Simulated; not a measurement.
C4H8FNO2 at 2 levels of theory: results, times and hardware

C4H8FNO2 (SMILES CNC(O)=C(F)OC) has 16 atoms, and is taken here as neutral and with spin multiplicity 1. A run at the r²SCAN-D4/def2-SVP level (152 basis functions) needed 7.2 s, on 2 threads of an Intel Xeon at 2.5 GHz (Skylake/Cascade Lake). Every run below took under ten seconds.

Neighbour distances include: C–F 1.38 Å, C–O 1.36 to 1.43 Å, C–N 1.38 to 1.45 Å, C–C 1.34 Å. Single points, computed with an electronic-structure code. Each run used 2 threads of an Intel Xeon at 2.5 GHz (Skylake/Cascade Lake).

Method     Basis                     Energy (hartree)  HOMO–LUMO gap (eV)  Wall time  Notes
r²SCAN-D4  def2-SVP (152 functions)  −461.64294        5.28                7.2 s      no search from other starts
HF         STO-3G (48 functions)     −453.68499        –                   1.3 s

No ratio is drawn from the two times, since the runs differ in settings.

The r²SCAN-D4/def2-SVP run was launched with:
    dft run input.yaml --threads 2 --pin off --max-ram 5220MiB --events-out events.jsonl --progress --plain --runs-dir runs

Times are wall-clock times, each measured once on a host shared with other jobs, which makes it rough. The times of the program are those of a development build of December 2026. Unless noted, its times include a search for a lower state from other starts. The results hold for the settings shown, and need not be converged.
